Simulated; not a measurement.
# ZrPbO3 at 3 levels of theory: results, times and hardware

The system is a periodic cell of composition ZrPbO3. A relaxation of cell and atoms at the r²SCAN level (40 atoms, 4×2×4 k mesh) needed 11 min, on 8 threads of an Arm Neoverse V1.

Starting cell: 40 atoms, space group Pbam, edges of 5.967, 11.887 and 8.284 Å, angles of 90°, 14.69 Å³ per atom. Relaxations of cell and atoms, computed with an electronic-structure code. Settings: a 4×2×4 k mesh; no spin polarisation. Hardware for each run: 8 threads of an Arm Neoverse V1.

| Method | Basis | Relaxed volume (Å³/atom) | Gap (eV) | Wall time |
| --- | --- | --- | --- | --- |
| PBE-D3(BJ) | PAW, 420 eV | 14.34 | 2.70 | 5.3 min |
| PBEsol | PAW, 420 eV | 14.14 | 2.68 | 5.8 min |
| r²SCAN | PAW, 500 eV | 14.38 | 3.27 | 11 min |

No ratio to PBE-D3(BJ) is drawn for r²SCAN, since the runs differ in settings.

The r²SCAN run was launched with `dft run input.yaml --threads 8 --pin off --max-ram 22528MiB --backend cpu --events-out ev --progress --plain --runs-dir out`.

Times are wall-clock times, each measured once on a shared host, where other jobs can slow it. The program was a development build of December 2026, and later builds may differ in speed. Gaps are read on the k mesh, which can miss the band edges. The results hold for the settings shown, and need not be converged.
